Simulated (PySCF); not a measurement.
# CH4B3NO3: results and run times by method

CH4B3NO3 (SMILES C=NB1OBOBO1) has 12 atoms, and is taken here as neutral and with spin multiplicity 1. An NMR calculation at the PBE0/pcSseg-1 level (156 basis functions) finished in 12 s in PySCF, on 1 thread of an Arm Neoverse V1. Every run below took under five minutes.

Neighbour distances include: C–N 1.25 Å, B–O 1.36 to 1.38 Å, B–N 1.40 Å, C–H 1.11 Å. NMR calculations, computed with PySCF 2.14.0 (with in-house routines). Settings: density fitting. Each one ran with 1 thread of an Arm Neoverse V1.
- PBE0 (pcSseg-1, 156 functions; continuum solvent, chloroform): 12 s; mean C shielding 17.3 ppm, mean H shielding 24.80 ppm, HOMO–LUMO gap 6.53 eV
- ωB97X-D (pcSseg-2, 344 functions): 67 s; mean C shielding 19.3 ppm, mean H shielding 24.99 ppm, HOMO–LUMO gap 10.17 eV

No ratio is drawn from the two times, since the runs differ in settings.

Times are wall-clock times, each measured once on a host shared with other jobs, which makes it rough. Results belong to these settings; their convergence is not shown here.
